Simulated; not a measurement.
# How long does CCSD(T) take for C8H10O?

C8H10O (SMILES Cc1cccc(O)c1C) has 19 atoms, and is taken here as neutral and with spin multiplicity 1. A run at the CCSD(T)/def2-TZVPP level (419 basis functions) needed 24 s, on one NVIDIA H100 GPU and 2 threads of an AMD EPYC 7R13 (Zen 3). Every run below took under a minute.

Neighbour distances: C–O 1.36 Å, C–C 1.38 to 1.50 Å, O–H 0.96 Å, C–H 1.08 to 1.10 Å. Single points, run with an electronic-structure code. Hardware for each run: one NVIDIA H100 GPU and 2 threads of an AMD EPYC 7R13 (Zen 3).

| Method | Basis | Energy (hartree) | Correlation energy (hartree) | HOMO–LUMO gap (eV) | Dipole (D) | Wall time | Notes |
| --- | --- | --- | --- | --- | --- | --- | --- |
| LDA | def2-TZVPP (419 functions) | −382.83683 | – | 4.31 | – | 4.2 s |  |
| BLYP-D4 | def2-TZVPP (419 functions) | −386.12813 | – | 4.33 | – | 4.8 s |  |
| B97M-V | def2-TZVPP (419 functions) | −386.24941 | – | 4.75 | – | 8.5 s |  |
| r²SCAN-D4 | def2-TZVPP (419 functions) | −386.03521 | – | 4.69 | 2.02 | 7.0 s | also forces |
| BHLYP-D4 | def2-TZVPP (419 functions) | −386.03778 | – | 8.12 | – | 4.0 s |  |
| HSE06-D4 | def2-TZVPP (419 functions) | −385.78801 | – | 5.48 | – | 4.3 s |  |
| PBE0-D4 | def2-TZVPP (419 functions) | −385.81073 | – | 6.25 | – | 4.7 s |  |
| B2PLYP | def2-TZVPP (419 functions) | −385.91807 | – | – | – | 6.5 s | 9 frozen orbitals |
| MP2 | def2-QZVPP (813 functions) | −385.43239 | −1.63853 | – | – | 8.5 s | 9 frozen orbitals |
| RPA@PBE | def2-TZVPP (419 functions) | −386.13628 | −2.44142 | – | – | 18 s | 9 frozen orbitals |
| CCSD(T) | def2-TZVPP (419 functions) | −385.43040 | −1.65315 | – | – | 24 s | 9 frozen orbitals |

No ratio to LDA/def2-TZVPP is drawn for the higher levels, because of different settings or a GPU on a shared host. A busy host probably lengthened the run of RPA@PBE/def2-TZVPP.

The CCSD(T)/def2-TZVPP run was launched with `dft run in.yaml --threads 2 --pin off --events-out ev --progress --plain --max-ram 32768MiB --backend cuda --devices 0, --max-vram 18GiB`.

Times are wall-clock times, each measured once on a shared host, where other jobs can slow it. Other jobs may have used the GPU too. The program was a development build of December 2026, and later builds may differ in speed. Unless noted, its times include a search for a lower state from other starts. The results hold for the settings shown, and need not be converged.
